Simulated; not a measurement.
How long does CCSD(T) take for C4H6BFSi?

C4H6BFSi (SMILES FB1C=CC([SiH3])=C1) has 13 atoms, and is taken here as neutral and with spin multiplicity 1. A run at the CCSD(T)/def2-SVP level (132 basis functions) took 12 s, on 2 threads of an Intel Xeon 6975P-C (Granite Rapids). Every run below took under a minute.

Neighbour distances include: Si–C 1.88 Å, B–F 1.32 Å, C–C 1.35 to 1.53 Å, B–C 1.58 to 1.59 Å. Single points, computed with an electronic-structure code. Each run used 2 threads of an Intel Xeon 6975P-C (Granite Rapids).

Method   Basis                       Energy (hartree)  Correlation energy (hartree)  Wall time  Notes
MP2      def2-TZVPP (312 functions)  −569.24159        −1.08193                      10 s       11 frozen orbitals
CCSD(T)  def2-SVP (132 functions)    −568.70038        −0.96300                      12 s       11 frozen orbitals

No cost ratio is given, since the runs differ in settings.

Another geometry was used too. Neighbour distances include: Si–C 1.88 Å, B–F 1.31 Å, C–C 1.34 to 1.50 Å, B–C 1.57 to 1.58 Å. Single point, run with an electronic-structure code. Settings: def2-SVP (132 functions); no search from other starts. r²SCAN-D4 took 1.6 s on 2 threads of an Intel Xeon 6975P-C (Granite Rapids). Result: energy −569.74424 hartree, HOMO–LUMO gap 2.38 eV.

The CCSD(T)/def2-SVP run was launched with:
    dft run input.yaml --threads 2 --pin off --max-ram 5220MiB --events-out events.jsonl --progress --plain --runs-dir runs

Each time is the wall time of a single run on a host shared with other jobs, which makes it rough. The program was a development build of December 2026, and later builds may differ in speed. Unless noted, its times include a search for a lower state from other starts. The results hold for the settings shown, and need not be converged.
